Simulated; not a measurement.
# How long does CCSD(T) take for C6H9N?

C6H9N (SMILES CC1CC(C#N)C1) has 16 atoms, and is taken here as neutral and with spin multiplicity 1. A run at the CCSD(T)/def2-SVP level (143 basis functions) needed 88 s, on 2 threads of an Intel Xeon at 2.5 GHz (Skylake/Cascade Lake).

Neighbour distances: C–N 1.16 Å, C–C 1.46 to 1.56 Å, C–H 1.10 Å. Single points, run with an electronic-structure code. Hardware for each run: 2 threads of an Intel Xeon at 2.5 GHz (Skylake/Cascade Lake).

| Method | Basis | Energy (hartree) | Correlation energy (hartree) | Wall time | Notes |
| --- | --- | --- | --- | --- | --- |
| MP2 | def2-TZVPP (343 functions) | −288.15699 | −1.18665 | 47 s | 7 frozen orbitals |
| CCSD(T) | def2-SVP (143 functions) | −287.73023 | −1.07674 | 88 s | 7 frozen orbitals |

No ratio is drawn from the two times, since the runs differ in settings.

Another geometry was used too. Neighbour distances: C–N 1.14 Å, C–C 1.43 to 1.55 Å, C–H 1.09 Å. Single point, computed with an electronic-structure code. Settings: def2-SVP (143 functions); no search from other starts. r²SCAN-D4 took 6.9 s on 2 threads of an Intel Xeon at 2.5 GHz (Skylake/Cascade Lake). Result: energy −288.37667 hartree, HOMO–LUMO gap 7.82 eV.

The CCSD(T)/def2-SVP run was launched with `dft run input.yaml --threads 2 --pin off --max-ram 5220MiB --events-out events.jsonl --progress --plain --runs-dir runs`.

Each time is the wall time of a single run on a host shared with other jobs, which makes it rough. The times of the program are those of a development build of December 2026. Unless noted, its times include a search for a lower state from other starts. The results hold for the settings shown, and need not be converged.
